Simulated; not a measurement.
# Timings for CH2BF3O: PBE, MP2 and more

CH2BF3O has 8 atoms, and is taken here with a charge of −1 and with spin multiplicity 2. A run at the MP2/def2-SVP level (94 basis functions) finished in 2.1 s, on 1 thread of an Arm Neoverse V1. Every run below took under a minute.

Neighbour distances include: C–F 1.41 Å, C–O 1.39 Å, B–F 1.41 Å, B–C 1.61 Å. Single points, run with an electronic-structure code. Settings: def2-SVP (94 functions); unrestricted. Each one ran with 1 thread of an Arm Neoverse V1.
- PBE: 4.5 s; energy −438.20388 hartree
- HF: 1.5 s; energy −436.61809 hartree
- B3LYP: 5.1 s; energy −438.65523 hartree
- ωB97M-V: 21 s; energy −438.52555 hartree
- MP2 (6 frozen orbitals): 2.1 s; energy −437.56612 hartree, correlation energy −0.94802 hartree

No ratio to PBE is drawn for B3LYP, ωB97M-V or MP2, because of searches for a lower state.

The MP2 run was launched with `dft run input.yaml --threads 1 --pin off --max-ram 3480MiB --events-out events.jsonl --progress --plain --runs-dir runs`.

Times are wall-clock times, each measured once on a host shared with other jobs, which makes it rough. The times of the program are those of a development build of December 2026. Unless noted, its times include a search for a lower state from other starts. The results hold for the settings shown, and need not be converged.
